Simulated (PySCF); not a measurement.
# How long does PBE0 take for C9H9ClOSi?

C9H9ClOSi (SMILES Cc1coc2cc([SiH3])cc(Cl)c12) has 21 atoms, and is taken here as neutral and with spin multiplicity 1. A run at the PBE0/def2-SVP level (221 basis functions) needed 23 s in PySCF, on 1 thread of an Arm Neoverse V1. Every run below took under a minute.

Neighbour distances include: C–Cl 1.73 Å, Si–C 1.89 Å, C–O 1.35 to 1.36 Å, C–C 1.36 to 1.49 Å. NMR calculation, computed with PySCF 2.14.0 (with in-house routines). Settings: 6-31G* (194 functions); density fitting. B97-2 took 41 s on 1 thread of an Arm Neoverse V1. Result: mean C shielding 84.2 ppm, mean H shielding 27.69 ppm, HOMO–LUMO gap 5.32 eV.

The geometry is the same as above. Single point, computed with PySCF 2.14.0 (with in-house routines). Settings: def2-SVP (221 functions); density fitting. PBE0 took 23 s on 1 thread of an Arm Neoverse V1. Result: energy −1171.98264 hartree, HOMO–LUMO gap 5.53 eV, dipole 1.15 D.

Times are wall-clock times, each measured once on a host shared with other jobs, which makes it rough. The results hold for the settings shown, and need not be converged.
